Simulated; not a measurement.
# The cost of calculations on C3H10B2

C3H10B2 (SMILES BC(B)CC) has 15 atoms, and is taken here as neutral and with spin multiplicity 1. A run at the CCSD(T)/def2-SVP level (120 basis functions) finished in 8.1 s, on 2 threads of an Intel Xeon 6975P-C (Granite Rapids). Every run below took under ten seconds.

Neighbour distances: C–C 1.52 to 1.53 Å, B–C 1.55 to 1.56 Å, C–H 1.10 to 1.12 Å, B–H 1.21 Å. Single points, run with an electronic-structure code. Hardware for each run: 2 threads of an Intel Xeon 6975P-C (Granite Rapids).

| Method | Basis | Energy (hartree) | Correlation energy (hartree) | Wall time | Notes |
| --- | --- | --- | --- | --- | --- |
| MP2 | def2-TZVPP (295 functions) | −169.54880 | −0.73260 | 6.6 s | 5 frozen orbitals |
| CCSD(T) | def2-SVP (120 functions) | −169.32945 | −0.69357 | 8.1 s | 5 frozen orbitals |

No ratio is drawn from the two times, since the runs differ in settings.

Another geometry was used too. Neighbour distances: C–C 1.53 to 1.54 Å, B–C 1.57 Å, C–H 1.09 to 1.10 Å, B–H 1.17 Å. Single point, run with an electronic-structure code. Settings: def2-SVP (120 functions); no search from other starts. r²SCAN-D4 took 1.3 s on 2 threads of an Intel Xeon Platinum 8488C (Sapphire Rapids). Result: energy −169.74162 hartree.

The CCSD(T)/def2-SVP run was launched with `dft run input.yaml --threads 2 --pin off --max-ram 5220MiB --events-out events.jsonl --progress --plain --runs-dir runs`.

Each time is the wall time of a single run on a shared host, where other jobs can slow it. The program was a development build of December 2026, and later builds may differ in speed. Unless noted, its times include a search for a lower state from other starts. The results hold for the settings shown, and need not be converged.
